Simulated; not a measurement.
# Timings for V3Sn: PBE and r²SCAN

The system is a crystal of composition V3Sn. A relaxation of cell and atoms at the r²SCAN level (8 atoms, 8×8×8 k mesh) finished in 2.3 min, on 1 thread of an Arm Neoverse V1. Every run below took under five minutes.

Starting cell: 8 atoms, space group Pm-3n, edges of 4.939 Å, angles of 90°, 15.06 Å³ per atom. Relaxations of cell and atoms, computed with an electronic-structure code. Settings: an 8×8×8 k mesh; no spin polarisation.
- PBE (plane waves to 420 eV with PAW; also fields on a grid): 1.8 min on 1 thread of an Intel Xeon Platinum 8488C (Sapphire Rapids); relaxed volume 15.28 Å³/atom, no gap
- r²SCAN (plane waves to 500 eV with PAW): 2.3 min on 1 thread of an Arm Neoverse V1; relaxed volume 15.02 Å³/atom, no gap

No cost ratio is given, since the runs differ in hardware and settings.

The r²SCAN run was launched with `dft run input.yaml --threads 1 --pin off --max-ram 2560MiB --backend cpu --events-out ev --progress --plain --runs-dir out`.

Times are wall-clock times, each measured once on a host shared with other jobs, which makes it rough. The program was a development build of December 2026, and later builds may differ in speed. The results hold for the settings shown, and need not be converged.
